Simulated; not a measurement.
# What r²SCAN and CCSD(T) cost for C4H10SSi2

C4H10SSi2 (SMILES CC#C[SiH](C)S[SiH3]) has 17 atoms, and is taken here as neutral and with spin multiplicity 1. A run at the CCSD(T)/def2-SVP level (160 basis functions) needed 59 s, on 4 threads of an Arm Neoverse N1.

Neighbour distances include: Si–S 2.16 to 2.18 Å, Si–C 1.83 to 1.88 Å, C–C 1.22 to 1.46 Å, Si–H 1.49 Å. Single points, computed with an electronic-structure code. Each run used 4 threads of an Arm Neoverse N1.
- MP2 (def2-TZVPP, 390 functions; 19 frozen orbitals): 20 s; energy −1133.88711 hartree, correlation energy −1.07375 hartree
- CCSD(T) (def2-SVP, 160 functions; 19 frozen orbitals): 59 s; energy −1133.27265 hartree, correlation energy −0.97756 hartree

No ratio is drawn from the two times, since the runs differ in settings.

Another geometry was used too. Neighbour distances include: Si–S 2.13 to 2.18 Å, Si–C 1.84 to 1.90 Å, C–C 1.21 to 1.44 Å, Si–H 1.45 to 1.46 Å. Single point, run with an electronic-structure code. Settings: def2-SVP (160 functions); no search from other starts. r²SCAN-D4 took 4.2 s on 4 threads of an Arm Neoverse N1. Result: energy −1135.03225 hartree.

The CCSD(T)/def2-SVP run was launched with `dft run input.yaml --threads 4 --pin off --max-ram 7830MiB --events-out events.jsonl --progress --plain --runs-dir runs`.

Each time is the wall time of a single run on a host shared with other jobs, which makes it rough. The program was a development build of December 2026, and later builds may differ in speed. Unless noted, its times include a search for a lower state from other starts. Results belong to these settings; their convergence is not shown here.
